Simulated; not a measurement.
# The cost of calculations on RuSi54

The system is a supercell of composition RuSi54. A run at the HSE06 level (55 atoms, 1×1×1 shifted k mesh) took 1.9 min, on 8 threads of an Intel Xeon Platinum 8488C (Sapphire Rapids), building on an earlier run.

Cell: 55 atoms, edges of 11.603 Å, angles of 60°, 20.08 Å³ per atom. Single points with forces, computed with an electronic-structure code. Settings: spin-polarised; total moment held. Hardware for each run: 8 threads of an Intel Xeon Platinum 8488C (Sapphire Rapids).
- PBE (plane waves to 420 eV with PAW (an earlier set); 2×2×2 shifted mesh; started from an earlier run; also populations, field gradients and analysis of states): 17 s; gap 0.06 eV, largest force 0.020 eV/Å, net moment 2.00 μB
- r²SCAN (plane waves to 500 eV with PAW (an earlier set); 2×2×2 shifted mesh): 74 s; gap 0.42 eV, largest force 0.163 eV/Å, net moment 2.00 μB
- HSE06 (plane waves to 420 eV with PAW (an earlier set); 1×1×1 shifted mesh; started from an earlier run; also populations, field gradients and analysis of states): 1.9 min; largest force 0.352 eV/Å

No ratio to PBE is drawn for r²SCAN or HSE06, since the runs differ in settings. At one k point in this cell, the results of HSE06 may be off.

The HSE06 run was launched with `dft run input.yaml --threads 8 --pin off --max-ram 18841MiB --backend cpu --events-out ev --progress --plain --runs-dir out`.

Times are wall-clock times, each measured once on a host shared with other jobs, which makes it rough. The times of the program are those of a development build of December 2026. With spin, its times can include a search for a lower state. Gaps lie between the cell's highest filled and lowest empty level on the k mesh. Results belong to these settings; their convergence is not shown here.
